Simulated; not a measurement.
# Timings for C3H5N: BLYP, CCSD(T) and more

C3H5N (SMILES CN1C=C1) has 9 atoms, and is taken here as neutral and with spin multiplicity 1. A run at the CCSD(T)/def2-TZVPP level (194 basis functions) took 46 s, on 2 threads of an Arm Neoverse V2. Every run below took under a minute.

Neighbour distances: C–N 1.46 to 1.49 Å, C–C 1.27 Å, C–H 1.07 to 1.10 Å. Single points, computed with an electronic-structure code. Each run used 2 threads of an Arm Neoverse V2.

| Method | Basis | Energy (hartree) | Correlation energy (hartree) | HOMO–LUMO gap (eV) | Dipole (D) | Wall time | Notes |
| --- | --- | --- | --- | --- | --- | --- | --- |
| BLYP-D4 | def2-TZVPP (194 functions) | −171.94213 | – | 3.33 | – | 1.8 s |  |
| revPBE-D4 | def2-TZVPP (194 functions) | −171.97415 | – | 3.37 | – | 1.6 s |  |
| B97M-V | def2-TZVPP (194 functions) | −171.99249 | – | 3.97 | – | 7.0 s |  |
| r²SCAN-D4 | def2-TZVPP (194 functions) | −171.89442 | – | 3.78 | 1.51 | 3.8 s | also forces |
| HSE06-D4 | def2-TZVPP (194 functions) | −171.78445 | – | 4.90 | – | 2.2 s |  |
| LC-ωPBE | def2-TZVPP (194 functions) | −171.88190 | – | 10.84 | – | 1.9 s |  |
| PBE0-D4 | def2-TZVPP (194 functions) | −171.79461 | – | 5.69 | – | 2.0 s |  |
| B2PLYP | def2-TZVPP (194 functions) | −171.84672 | – | – | – | 3.7 s | 4 frozen orbitals |
| MP2 | def2-QZVPP (378 functions) | −171.62637 | −0.74352 | – | – | 16 s | 4 frozen orbitals |
| RPA@PBE | def2-TZVPP (194 functions) | −171.96290 | −1.12499 | – | – | 4.0 s | 4 frozen orbitals |
| CCSD(T) | def2-TZVPP (194 functions) | −171.63187 | −0.75712 | – | – | 46 s | 4 frozen orbitals |

With matching settings and hardware, B2PLYP/def2-TZVPP took about 2.1 times as long as BLYP-D4/def2-TZVPP, RPA@PBE/def2-TZVPP about 2.3 times and CCSD(T)/def2-TZVPP about 26 times. No ratio to BLYP-D4/def2-TZVPP is drawn for r²SCAN-D4/def2-TZVPP or MP2/def2-QZVPP, since the runs differ in settings.

The CCSD(T)/def2-TZVPP run was launched with `dft run in.yaml --threads 2 --pin off --events-out ev --progress --plain --max-ram 4352MiB`.

Times are wall-clock times, each measured once on a shared host, where other jobs can slow it. The times of the program are those of a development build of December 2026. Unless noted, its times include a search for a lower state from other starts. Results belong to these settings; their convergence is not shown here.
